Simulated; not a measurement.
# Timings for CH3F3SSn: BLYP, CCSD(T) and more

CH3F3SSn (SMILES C[S][Sn]([F])([F])[F]) has 9 atoms, and is taken here as neutral and with spin multiplicity 1. A run at the CCSD(T)/def2-TZVPP level (258 basis functions) took 4.9 min, on 4 threads of an Intel Xeon Platinum 8259CL (Cascade Lake).

Neighbour distances: Sn–S 2.34 Å, Sn–F 1.89 to 1.90 Å, C–S 1.82 Å, C–H 1.09 Å. Single points, computed with an electronic-structure code. Settings: core potential. Hardware for each run: 4 threads of an Intel Xeon Platinum 8259CL (Cascade Lake).

| Method | Basis | Energy (hartree) | Correlation energy (hartree) | HOMO–LUMO gap (eV) | Dipole (D) | Wall time | Notes |
| --- | --- | --- | --- | --- | --- | --- | --- |
| BLYP-D4 | def2-TZVPP (258 functions) | −952.14612 | – | 3.25 | – | 3.3 s |  |
| revPBE-D4 | def2-TZVPP (258 functions) | −952.10143 | – | 3.43 | – | 3.3 s |  |
| B97M-V | def2-TZVPP (258 functions) | −952.01892 | – | 3.93 | – | 7.5 s |  |
| r²SCAN-D4 | def2-TZVPP (258 functions) | −952.13657 | – | 3.84 | 4.17 | 7.0 s | also forces |
| CAM-B3LYP-D4 | def2-TZVPP (258 functions) | −952.13628 | – | 7.94 | – | 6.5 s |  |
| HSE06-D4 | def2-TZVPP (258 functions) | −951.73793 | – | 4.81 | – | 6.0 s |  |
| PBE0-D4 | def2-TZVPP (258 functions) | −951.76145 | – | 5.59 | – | 4.0 s |  |
| B2PLYP | def2-TZVPP (258 functions) | −951.69618 | – | – | – | 9.0 s | 13 frozen orbitals |
| MP2 | def2-QZVPP (470 functions) | −950.86113 | −1.73131 | – | – | 22 s | 13 frozen orbitals |
| RPA@PBE | def2-TZVPP (258 functions) | −951.13491 | −2.13398 | – | – | 6.5 s | 13 frozen orbitals |
| CCSD(T) | def2-TZVPP (258 functions) | −950.57547 | −1.47798 | – | – | 4.9 min | 13 frozen orbitals |

At the same numerical settings on the same kind of machine, B2PLYP/def2-TZVPP took about 2.7 times as long as BLYP-D4/def2-TZVPP, RPA@PBE/def2-TZVPP about 2.0 times and CCSD(T)/def2-TZVPP about 90 times. No ratio to BLYP-D4/def2-TZVPP is drawn for r²SCAN-D4/def2-TZVPP or MP2/def2-QZVPP, since the runs differ in settings.

The CCSD(T)/def2-TZVPP run was launched with `dft run in.yaml --threads 4 --pin off --events-out ev --progress --plain --max-ram 11315MiB`.

Each time is the wall time of a single run on a host shared with other jobs, which makes it rough. The program was a development build of December 2026, and later builds may differ in speed. Unless noted, its times include a search for a lower state from other starts. The results hold for the settings shown, and need not be converged.
